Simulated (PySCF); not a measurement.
# Timings for C6H7NO: ωB97X and PBE0

C6H7NO (SMILES CC(=O)CC=CC#N) has 15 atoms, and is taken here as neutral and with spin multiplicity 1. An NMR calculation at the PBE0/pcSseg-1 level (171 basis functions) finished in 21 s in PySCF, on 1 thread of an Arm Neoverse V2. Every run below took under a minute.

Neighbour distances: C–O 1.20 Å, C–N 1.15 Å, C–C 1.33 to 1.53 Å, C–H 1.08 to 1.10 Å. NMR calculations with field gradients, run with PySCF 2.14.0 (with in-house routines). Settings: pcSseg-1 (171 functions); density fitting. Hardware for each run: 1 thread of an Arm Neoverse V2.
- PBE0: 21 s; mean C shielding 73.7 ppm, mean H shielding 27.88 ppm, HOMO–LUMO gap 6.09 eV
- ωB97X: 29 s; mean C shielding 76.0 ppm, mean H shielding 28.04 ppm, HOMO–LUMO gap 10.63 eV

No cost ratio is given, since the runs differ in settings.

Times are wall-clock times, each measured once on a host shared with other jobs, which makes it rough. The results hold for the settings shown, and need not be converged.
